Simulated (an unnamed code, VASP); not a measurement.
# Rb3NbO4: results and run times by method

The system is a crystal of composition Rb3NbO4. A relaxation of cell and atoms at the r²SCAN+rVV10 level (8 atoms, 4×6×4 k mesh) needed 3.0 min in the unnamed code, on 4 threads of an Arm Neoverse V2.

Starting cell: 8 atoms, space group Pm, edges of 6.826, 3.597 and 7.958 Å, angles of 90°, 90.4° and 90°, 24.42 Å³ per atom. Relaxation of cell and atoms, run with the unnamed code. Settings: plane waves to 500 eV with PAW; a 4×6×4 k mesh; no spin polarisation. r²SCAN+rVV10 took 3.0 min on 4 threads of an Arm Neoverse V2. Result: relaxed volume 23.89 Å³/atom, gap 0.05 eV.

The cell is the same as at the start above. Single point with forces, stress and fields on a grid, computed with VASP 6.6.1. Settings: plane waves to 600 eV with PAW (Nb_sv, O, Rb_sv); a 4×6×4 k mesh; no spin polarisation; PBEsol. Result: gap 0.05 eV, pressure 0.1 GPa, largest force 0.125 eV/Å.

The r²SCAN+rVV10 run was launched with `dft run input.yaml --threads 4 --pin off --max-ram 4608MiB --backend cpu --events-out ev --progress --plain --runs-dir out`.

Each time is the wall time of a single run on a host shared with other jobs, which makes it rough. The times of the unnamed code are those of a development build of December 2026. Gaps are read on the k mesh, which can miss the band edges. The results hold for the settings shown, and need not be converged.
